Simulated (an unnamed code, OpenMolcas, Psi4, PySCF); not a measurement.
# How long does CCSD(T) take for CH3BClFO?

CH3BClFO (SMILES COB(F)Cl) has 8 atoms, and is taken here as neutral and with spin multiplicity 3, which need not be its ground state. A run at the CCSD(T)/cc-pVDZ level (89 basis functions) needed 2.9 min in the unnamed code, on 1 thread of an Arm Neoverse V2.

Neighbour distances include: B–Cl 1.77 Å, C–O 1.41 Å, B–F 1.32 Å, B–O 1.33 Å. Single points, run with the unnamed code. Settings: cc-pVDZ (89 functions); unrestricted. Hardware for each run: 1 thread of an Arm Neoverse V2.

| Method | Energy (hartree) | Correlation energy (hartree) | Wall time | Notes |
| --- | --- | --- | --- | --- |
| SVWN5 | −696.61132 | – | 15 s |  |
| revPBE | −699.74833 | – | 32 s |  |
| r²SCAN | −699.76234 | – | 50 s |  |
| HF | −697.97887 | – | 17 s |  |
| B3LYP | −699.92027 | – | 27 s |  |
| BHLYP | −699.78338 | – | 24 s |  |
| ωB97M-V | −699.78512 | – | 2.3 min |  |
| B2PLYP | −699.52942 | – | 35 s | 9 frozen orbitals |
| MP2 | −698.66012 | −0.68125 | 18 s | 9 frozen orbitals |
| RPA@PBE0 | −698.96540 | −1.04003 | 42 s | 9 frozen orbitals |
| CCSD(T) | −698.73205 | −0.75318 | 2.9 min | 9 frozen orbitals |

No ratio to SVWN5 is drawn for the higher levels, because of different settings or searches for a lower state. MP2 gives 90 % of the correlation energy of CCSD(T).

The geometry is the same as above. Single points, run with Psi4 1.11. Settings: cc-pVDZ (89 functions); unrestricted.

| Method | Energy (hartree) | Correlation energy (hartree) | Dipole (D) | Notes |
| --- | --- | --- | --- | --- |
| BLYP | −699.85045 | – | 4.55 |  |
| r²SCAN | −699.76229 | – | 5.17 | also forces |
| HF | −697.94780 | – | 5.43 | also forces |
| ωB97X-V | −699.73957 | – | 5.85 |  |
| DSD-PBEP86 | −699.07283 | – | – | 9 frozen orbitals; density fitting for correlation |
| MP2 | −698.65085 | −0.70304 | – | 9 frozen orbitals |
| MP3 | −698.68223 | −0.73443 | – | 9 frozen orbitals |
| CCSD | −698.69542 | −0.74762 | – | 9 frozen orbitals |

MP2 gives 94 % of the correlation energy of CCSD. The T1 diagnostic reaches 0.047, so coupled cluster is less dependable here than usual.

The geometry is the same as above. Single points, run with PySCF 2.14.0. Settings: cc-pVDZ (89 functions); unrestricted.

| Method | Energy (hartree) | Correlation energy (hartree) | Dipole (D) | Notes |
| --- | --- | --- | --- | --- |
| PBE | −699.45690 | – | 4.64 |  |
| PBE0 | −699.49514 | – | 5.32 |  |
| B2PLYP | −699.52942 | – | – | 9 frozen orbitals |
| MP2 | −698.66012 | −0.68125 | – | 9 frozen orbitals |
| CCSD(T) | −698.73205 | −0.75318 | – | 9 frozen orbitals |

No ratio to PBE is drawn for the higher levels, because of different hardware or settings or possibly different loads on the hosts. MP2 gives 90 % of the correlation energy of CCSD(T).

The geometry is the same as above. Single points, run with OpenMolcas 26.06. Settings: cc-pVDZ (89 functions); unrestricted. Hardware for each run: 1 thread of an AMD EPYC 7R43 (Zen 3).

| Method | Energy (hartree) | Dipole (D) |
| --- | --- | --- |
| PBE | −699.45690 | 4.64 |
| r²SCAN | −699.76235 | 5.16 |
| HF | −697.97887 | 7.47 |
| B3LYP | −699.92027 | 5.11 |

The CCSD(T) (unnamed code) run was launched with `dft run in.yaml --threads 1 --pin off --max-ram 2610MiB --events-out events.jsonl --progress --plain --runs-dir runs`.

Each time is the wall time of a single run on a shared host, where other jobs can slow it. The unnamed code was a development build of December 2026, and later builds may differ in speed. Unless noted, its times include a search for a lower state from other starts. Results belong to these settings; their convergence is not shown here.
